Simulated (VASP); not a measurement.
# DyN: results and run times by method

The system is a crystal of composition DyN. A run at the r²SCAN+U level (2 atoms, 6×6×6 k mesh) needed 3.5 min in VASP, with 1 MPI rank on an Intel Xeon Platinum 8488C (Sapphire Rapids).

Cell: 2 atoms, space group Pm-3m, edges of 2.962 Å, angles of 90°, 13.00 Å³ per atom. Single points, computed with VASP 6.6.1. Settings: a 6×6×6 k mesh.

| Method | Basis | Gap (eV) | Pressure (GPa) | Net moment (μB) | Wall time | Hardware | Notes |
| --- | --- | --- | --- | --- | --- | --- | --- |
| LDA+U | PAW (Dy, N), 600 eV | none | −9.1 | – | 17 s | 1 MPI rank, AMD EPYC 7R13 (Zen 3) | U = 5 eV on Dy; no spin polarisation |
| PBE+U | PAW (Dy, N), 520 eV | none | 8.2 | 4.70 | 1.8 min | 1 MPI rank, AMD EPYC 9R45 (Zen 5) | U = 5 eV on Dy; spin-polarised; also populations |
| r²SCAN+U | PAW (Dy, N), 520 eV | none | 4.6 | 4.94 | 3.5 min | 1 MPI rank, Intel Xeon Platinum 8488C (Sapphire Rapids) | U = 6 eV on Dy; spin-polarised; also populations |

No ratio to PBE+U is drawn for r²SCAN+U, since the runs differ in hardware and settings. A busy host probably lengthened the run of LDA+U.

The r²SCAN+U run was launched with `mpirun -np 1 vasp_std > vasp.out`.

Times are wall-clock times, each measured once on a shared host, where other jobs can slow it. Some runs may not have reached the lowest state. The results hold for the settings shown, and need not be converged.
